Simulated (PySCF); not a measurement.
# What PBE and PBE0 cost for C4H11ClGe

C4H11ClGe (SMILES C[C](C)(C)[GeH2][Cl]) has 17 atoms, and is taken here as neutral and with spin multiplicity 1. An NMR calculation at the PBE0/pcSseg-1 level (188 basis functions) needed 49 s in PySCF, on 1 thread of an Arm Neoverse N1. Every run below took under a minute.

Neighbour distances include: Ge–Cl 2.11 Å, Ge–C 2.03 Å, C–C 1.52 to 1.53 Å, Ge–H 1.52 Å. NMR calculations, computed with PySCF 2.14.0 (with in-house routines). Settings: density fitting. Each run used 1 thread of an Arm Neoverse N1.
- LDA (6-311G**, 208 functions): 54 s; mean C shielding 152.3 ppm, mean H shielding 29.49 ppm, HOMO–LUMO gap 5.80 eV
- PBE (6-31G, 98 functions; also field gradients): 32 s; mean C shielding 165.9 ppm, mean H shielding 30.83 ppm, HOMO–LUMO gap 5.92 eV
- HSE06 (pcSseg-0, 96 functions): 30 s; mean C shielding 164.1 ppm, mean H shielding 31.15 ppm, HOMO–LUMO gap 7.61 eV
- PBE0 (pcSseg-1, 188 functions; also field gradients): 49 s; mean C shielding 156.9 ppm, mean H shielding 29.75 ppm, HOMO–LUMO gap 8.26 eV

No ratio to PBE/6-31G is drawn for HSE06/pcSseg-0 or PBE0/pcSseg-1, since the runs differ in settings.

Each time is the wall time of a single run on a shared host, where other jobs can slow it. Results belong to these settings; their convergence is not shown here.
